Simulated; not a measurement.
# TiHSeF3 at 2 levels of theory: results, times and hardware

TiHSeF3 has 6 atoms, and is taken here as neutral and with spin multiplicity 3, which need not be its ground state. A run at the r²SCAN-D4/def2-SVP level (110 basis functions) finished in 6.6 s, on 2 threads of an Arm Neoverse V1.

Neighbour distances: Ti–Se 2.90 Å, Ti–F 1.72 Å, Ti–H 1.58 Å. Single points, run with an electronic-structure code. Settings: unrestricted. Each run used 2 threads of an Arm Neoverse V1.
- r²SCAN-D4 (def2-SVP, 110 functions; no search from other starts): 6.6 s; energy −3550.50144 hartree
- HF (STO-3G, 52 functions): 1.4 s; energy −3508.36090 hartree

No ratio is drawn from the two times, since the runs differ in settings.

The r²SCAN-D4/def2-SVP run was launched with `dft run input.yaml --threads 2 --pin off --max-ram 5220MiB --events-out events.jsonl --progress --plain --runs-dir runs`.

Times are wall-clock times, each measured once on a shared host, where other jobs can slow it. The times of the program are those of a development build of December 2026. Unless noted, its times include a search for a lower state from other starts. The results hold for the settings shown, and need not be converged.
